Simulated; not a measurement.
How long does CCSD(T) take for C4H5FS2?

C4H5FS2 (SMILES FC1C=CSSC1) has 12 atoms, and is taken here as neutral and with spin multiplicity 1. A run at the CCSD(T)/def2-SVP level (131 basis functions) finished in 9.6 s, on 4 threads of an Intel Xeon Platinum 8488C (Sapphire Rapids). Every run below took under ten seconds.

Neighbour distances include: S–S 2.11 Å, C–S 1.76 to 1.82 Å, C–F 1.40 Å, C–C 1.35 to 1.53 Å. Single points, computed with an electronic-structure code. Each run used 4 threads of an Intel Xeon Platinum 8488C (Sapphire Rapids).

Method   Basis                       Energy (hartree)  Correlation energy (hartree)  Wall time  Notes
MP2      def2-TZVPP (309 functions)  −1050.21960       −1.24250                      6.3 s      15 frozen orbitals
CCSD(T)  def2-SVP (131 functions)    −1049.46873       −1.07083                      9.6 s      15 frozen orbitals

No ratio is drawn from the two times, since the runs differ in settings.

Another geometry was used too. Neighbour distances include: S–S 2.06 Å, C–S 1.75 to 1.82 Å, C–F 1.38 Å, C–C 1.33 to 1.52 Å. Single point, run with an electronic-structure code. Settings: def2-SVP (131 functions); no search from other starts. r²SCAN-D4 took 0.99 s on 4 threads of an Intel Xeon Platinum 8488C (Sapphire Rapids). Result: energy −1051.00848 hartree.

The CCSD(T)/def2-SVP run was launched with:
    dft run input.yaml --threads 4 --pin off --max-ram 7830MiB --events-out events.jsonl --progress --plain --runs-dir runs

Each time is the wall time of a single run on a shared host, where other jobs can slow it. The times of the program are those of a development build of December 2026. Unless noted, its times include a search for a lower state from other starts. The results hold for the settings shown, and need not be converged.
